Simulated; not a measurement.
# The cost of calculations on C3H2Al

C3H2Al has 6 atoms, and is taken here with a charge of −1 and with spin multiplicity 3, which need not be its ground state. A run at the r²SCAN-D4/def2-SVPD level (100 basis functions) needed 6.3 s, on 1 thread of an Arm Neoverse V1.

Neighbour distances: Al–C 2.02 Å, C–C 1.37 to 1.87 Å, C–H 1.09 Å. No bond of normal length joins C3HAl and H, which come within 1.96 Å. Single points, computed with an electronic-structure code. Settings: unrestricted. Hardware for each run: 1 thread of an Arm Neoverse V1.
- r²SCAN-D4 (def2-SVPD, 100 functions; no search from other starts): 6.3 s; energy −357.49704 hartree
- HF (STO-3G, 26 functions): 0.48 s; energy −351.88738 hartree

No ratio is drawn from the two times, since the runs differ in settings. ⟨S²⟩ of the unrestricted determinant reaches 2.57, against 2.00 for a pure spin state.

The r²SCAN-D4/def2-SVPD run was launched with `dft run input.yaml --threads 1 --pin off --max-ram 2610MiB --events-out events.jsonl --progress --plain --runs-dir runs`.

Times are wall-clock times, each measured once on a shared host, where other jobs can slow it. The times of the program are those of a development build of December 2026. Unless noted, its times include a search for a lower state from other starts. Results belong to these settings; their convergence is not shown here.
